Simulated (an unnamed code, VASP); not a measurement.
# How long does HSE06 take for In9Ga7As7P9?

The system is a periodic cell of composition In9Ga7As7P9. A run at the HSE06+SOC level (64 atoms, 1×1×1 k mesh) took 19 min in the unnamed code, on one NVIDIA H100 GPU and 4 threads of an AMD EPYC 7R13 (Zen 3).

Cell: 64 atoms, space group P1, edges of 11.549 Å, angles of 90°, 24.07 Å³ per atom. Single point with forces, populations and analysis of states, computed with the unnamed code. Settings: plane waves to 420 eV with fully relativistic PAW; a 1×1×1 k mesh; noncollinear spin. HSE06+SOC took 19 min on one NVIDIA H100 GPU and 4 threads of an AMD EPYC 7R13 (Zen 3). Result: gap 1.30 eV, largest force 0.133 eV/Å.

The cell is the same as above. Single point with forces and stress, run with VASP 6.6.1. Settings: plane waves to 500 eV with PAW (As, Ga_d, In_d, P); a 1×1×1 shifted k mesh; no spin polarisation; symmetry off; PBEsol. Result: gap 1.34 eV, pressure 0.0 GPa, largest force 0.021 eV/Å.

A busy host probably lengthened the run of PBEsol.

The HSE06+SOC run was launched with `dft run in.yaml --threads 4 --pin off --max-ram 61750MiB --runs-dir r --events-out ev --progress --plain --backend cuda --devices 0, --max-vram 37GiB`.

Times are wall-clock times, each measured once on a shared host, where other jobs can slow it. Other jobs may have used the GPU too. The times of the unnamed code are those of a development build of December 2026. With spin, its times can include a search for a lower state. Gaps are read on the k mesh, which can miss the band edges. The results hold for the settings shown, and need not be converged.
